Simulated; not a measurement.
# What r²SCAN and CCSD(T) cost for C4H9BrOSi

C4H9BrOSi (SMILES C=C(CBr)C[SiH2]O) has 16 atoms, and is taken here as neutral and with spin multiplicity 1. A run at the CCSD(T)/def2-SVP level (165 basis functions) finished in 72 s, on 4 threads of an Arm Neoverse V1. Every run below took under five minutes.

Neighbour distances include: C–Br 1.96 Å, Si–O 1.67 Å, Si–C 1.88 Å, C–C 1.34 to 1.50 Å. Single points, computed with an electronic-structure code. Each one ran with 4 threads of an Arm Neoverse V1.
- MP2 (def2-TZVPP, 371 functions; 19 frozen orbitals): 14 s; energy −3094.37546 hartree, correlation energy −1.31264 hartree
- CCSD(T) (def2-SVP, 165 functions; 19 frozen orbitals): 72 s; energy −3093.53622 hartree, correlation energy −1.16495 hartree

No ratio is drawn from the two times, since the runs differ in settings.

Another geometry was used too. Neighbour distances include: C–Br 1.97 Å, Si–O 1.62 Å, Si–C 1.92 Å, C–C 1.33 to 1.50 Å. Single point, computed with an electronic-structure code. Settings: def2-SVP (165 functions); no search from other starts. r²SCAN-D4 took 3.3 s on 4 threads of an Arm Neoverse V1. Result: energy −3095.99194 hartree.

The CCSD(T)/def2-SVP run was launched with `dft run input.yaml --threads 4 --pin off --max-ram 7830MiB --events-out events.jsonl --progress --plain --runs-dir runs`.

Each time is the wall time of a single run on a shared host, where other jobs can slow it. The program was a development build of December 2026, and later builds may differ in speed. Unless noted, its times include a search for a lower state from other starts. The results hold for the settings shown, and need not be converged.
